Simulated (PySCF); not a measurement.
# What HSE06 and ωB97X cost for C3H7BrSi

C3H7BrSi (SMILES C[Si](C)C=[Br+]) has 12 atoms, and is taken here with a charge of +1 and with spin multiplicity 2. A run at the ωB97X-D3(BJ)/def2-TZVP level (220 basis functions) finished in 33 s in PySCF, on 1 thread of an Arm Neoverse V2.

Neighbour distances: C–Br 1.82 Å, Si–C 1.80 to 1.83 Å, C–H 1.10 Å. Single points, computed with PySCF 2.14.0 (with in-house routines). Settings: unrestricted; density fitting. Each run used 1 thread of an Arm Neoverse V2.
- HSE06 (6-31G, 81 functions): 12 s; energy −2980.86189 hartree
- ωB97X-D3(BJ) (def2-TZVP, 220 functions): 33 s; energy −2981.93865 hartree

No cost ratio is given, since the runs differ in settings.

Times are wall-clock times, each measured once on a shared host, where other jobs can slow it. Results belong to these settings; their convergence is not shown here.
